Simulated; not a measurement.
# Mg3WPb6Te2O18: results and run times by method

The system is a periodic cell of composition Mg3WPb6Te2O18. A run at the r²SCAN level (30 atoms, 4×4×2 k mesh) took 2.3 min, on 1 thread of an Arm Neoverse V1. Every run below took under five minutes.

Cell: 30 atoms, space group P-3m1, edges of 5.715, 5.715 and 13.989 Å, angles of 90°, 90° and 120°, 13.19 Å³ per atom. Single points with forces, stress, populations, fields on a grid and field gradients, computed with an electronic-structure code. Settings: a 4×4×2 k mesh; no spin polarisation. Each one ran with 1 thread of an Arm Neoverse V1.
- PBE (plane waves to 420 eV with PAW): 68 s; gap 2.49 eV, pressure −1.1 GPa, largest force 0.611 eV/Å
- r²SCAN (plane waves to 500 eV with PAW): 2.3 min; gap 2.98 eV, pressure −6.3 GPa, largest force 0.914 eV/Å

No ratio is drawn from the two times, since the runs differ in settings. The forces show that the atoms are well away from equilibrium.

The r²SCAN run was launched with `dft run input.yaml --threads 1 --pin off --max-ram 2560MiB --backend cpu --events-out ev --progress --plain --runs-dir out`.

Times are wall-clock times, each measured once on a shared host, where other jobs can slow it. The times of the program are those of a development build of December 2026. Gaps are read on the k mesh, which can miss the band edges. The results hold for the settings shown, and need not be converged.
